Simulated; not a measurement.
# Timings for CH8B6: PBE, CCSD(T) and more

CH8B6 has 15 atoms, and is taken here with a charge of −2 and with spin multiplicity 1. A run at the CCSD(T)/def2-SVPD level (204 basis functions) needed 95 s, on 4 threads of an Intel Xeon at 2.5 GHz, building on an earlier run. Every run below took under five minutes.

Neighbour distances: B–C 1.62 Å, B–B 1.74 Å, C–H 1.11 Å, B–H 1.23 Å. Single points, run with an electronic-structure code. Settings: no search from other starts; started from an earlier run. Each one ran with 4 threads of an Intel Xeon at 2.5 GHz.

| Method | Basis | Energy (hartree) | Correlation energy (hartree) | HOMO–LUMO gap (eV) | Wall time | Notes |
| --- | --- | --- | --- | --- | --- | --- |
| PBE-D4 | def2-TZVPD (331 functions) | −191.77949 | – | 1.83 | 9.0 s |  |
| r²SCAN-D4 | def2-TZVPD (331 functions) | −191.94993 | – | 2.48 | 15 s |  |
| BHLYP-D4 | def2-TZVPD (331 functions) | −191.94918 | – | 4.16 | 14 s |  |
| PBE0-D4 | def2-TZVPD (331 functions) | −191.82631 | – | 3.14 | 14 s |  |
| ωB97X-V | def2-TZVPD (331 functions) | −192.02856 | – | 6.25 | 34 s |  |
| MP2 | def2-TZVPD (331 functions) | −191.44915 | −0.89314 | – | 19 s | 7 frozen orbitals |
| RPA@PBE | def2-TZVPD (331 functions) | −191.98274 | −1.47573 | – | 24 s | 7 frozen orbitals |
| CCSD(T) | def2-SVPD (204 functions) | −191.24563 | −0.87633 | – | 95 s | 7 frozen orbitals |

No ratio to PBE-D4/def2-TZVPD is drawn for the higher levels, because of different settings or a start from an earlier run. The highest filled level lies above zero in at least one run, where the extra charge is then held only by the finite basis.

The CCSD(T)/def2-SVPD run was launched with `dft run in.yaml --threads 4 --pin off --events-out ev --progress --plain --max-ram 4787MiB`.

Times are wall-clock times, each measured once on a host shared with other jobs, which makes it rough. The program was a development build of December 2026, and later builds may differ in speed. Results belong to these settings; their convergence is not shown here.
